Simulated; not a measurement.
# What PBE and r²SCAN cost for NbC7

The system is a crystal of composition NbC7. A run at the r²SCAN level (8 atoms, 12×12×4 k mesh) finished in 4.1 min, on 1 thread of an Intel Xeon Platinum 8375C (Ice Lake).

Cell: 8 atoms, space group P-6m2, edges of 4.151, 4.151 and 8.500 Å, angles of 90°, 90° and 120°, 15.85 Å³ per atom. Single points with forces, stress and populations, computed with an electronic-structure code. Settings: a 12×12×4 k mesh; spin-polarised. Hardware for each run: 1 thread of an Intel Xeon Platinum 8375C (Ice Lake).

| Method | Basis | Gap (eV) | Pressure (GPa) | Largest force (eV/Å) | Net moment (μB) | Wall time | Notes |
| --- | --- | --- | --- | --- | --- | --- | --- |
| PBE | PAW, 420 eV | none | 0.0 | 0.000 | 1.03 | 3.8 min | also bands on a path, DOS, Bader charges and fields on a grid |
| r²SCAN | PAW, 500 eV | none | −0.9 | 0.015 | 0.99 | 4.1 min |  |

No ratio is drawn from the two times, since the runs differ in settings.

The r²SCAN run was launched with `dft run input.yaml --threads 1 --pin off --max-ram 2560MiB --backend cpu --events-out ev --progress --plain --runs-dir out`.

Each time is the wall time of a single run on a shared host, where other jobs can slow it. The program was a development build of December 2026, and later builds may differ in speed. With spin, its times can include a search for a lower state. Some runs may not have reached the lowest state. The results hold for the settings shown, and need not be converged.
